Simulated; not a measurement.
The cost of calculations on C12H8BrI

C12H8BrI has 22 atoms, and is taken here as neutral and with spin multiplicity 1. A run at the MP2/def2-SVP level (266 basis functions) finished in 6.0 s, on 4 threads of an AMD EPYC 9R45 (Zen 5), building on an earlier run. Every run below took under a minute.

Neighbour distances: C–I 2.12 Å, C–Br 1.90 Å, C–C 1.40 to 1.49 Å, C–H 1.10 Å. Single points, computed with an electronic-structure code. Hardware for each run: 4 threads of an AMD EPYC 9R45 (Zen 5).

Method        Basis                      Energy (hartree)  Correlation energy (hartree)  HOMO–LUMO gap (eV)  Dipole (D)  Wall time  Notes
PBE-D4        def2-TZVP (518 functions)  −3333.16408       –                             4.00                1.81        6.5 s      no search from other starts; core potential; started from an earlier run; also forces
r²SCAN-D4     def2-TZVP (518 functions)  −3333.96565       –                             4.37                –           8.0 s      no search from other starts; core potential; started from an earlier run
HF            STO-3G (113 functions)     −9848.84859       –                             13.24               –           0.90 s     no search from other starts
B3LYP-D3(BJ)  def2-SVPD (380 functions)  −3333.50990       –                             –                   –           9.0 s      core potential
PBE0-D4       def2-TZVP (518 functions)  −3333.30965       –                             5.87                1.94        19 s       no search from other starts; core potential; started from an earlier run; also forces
MP2           def2-SVP (266 functions)   −3329.39608       −1.91938                      –                   –           6.0 s      25 frozen orbitals; no search from other starts; core potential; started from an earlier run

No ratio to PBE-D4/def2-TZVP is drawn for the higher levels, because of different settings or a start from an earlier run.

The MP2/def2-SVP run was launched with:
    dft run in.yaml --threads 4 --pin off --events-out ev --progress --plain --max-ram 6963MiB

Each time is the wall time of a single run on a shared host, where other jobs can slow it. The times of the program are those of a development build of December 2026. Unless noted, its times include a search for a lower state from other starts. Results belong to these settings; their convergence is not shown here.
